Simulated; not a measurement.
# ZnGa2AlN4: results and run times by method

The system is a crystal of composition ZnGa2AlN4. A relaxation of cell and atoms at the r²SCAN level (16 atoms, 8×8×8 k mesh) took 9.9 min, on 2 threads of a virtual AMD Turin (Zen 5).

Starting cell: 16 atoms, space group Ima2, edges of 6.330 Å, angles of 60°, 11.21 Å³ per atom. Relaxation of cell and atoms, computed with an electronic-structure code. Settings: plane waves to 500 eV with PAW; an 8×8×8 k mesh; no spin polarisation. r²SCAN took 9.9 min on 2 threads of a virtual AMD Turin (Zen 5). Result: relaxed volume 11.23 Å³/atom, no gap.

Starting cell: 16 atoms, space group Ima2, edges of 6.327 Å, angles of 60°, 11.19 Å³ per atom. Relaxation of cell and atoms, computed with an electronic-structure code. Settings: plane waves to 420 eV with PAW; an 8×8×8 k mesh; no spin polarisation. PBEsol took 4.6 min on 2 threads of an Intel Xeon 6975P-C (Granite Rapids). Result: relaxed volume 11.22 Å³/atom, no gap.

The r²SCAN run was launched with `dft run input.yaml --threads 2 --pin off --max-ram 5120MiB --backend cpu --events-out ev --progress --plain --runs-dir out`.

Each time is the wall time of a single run on a shared host, where other jobs can slow it. The times of the program are those of a development build of December 2026. Results belong to these settings; their convergence is not shown here.
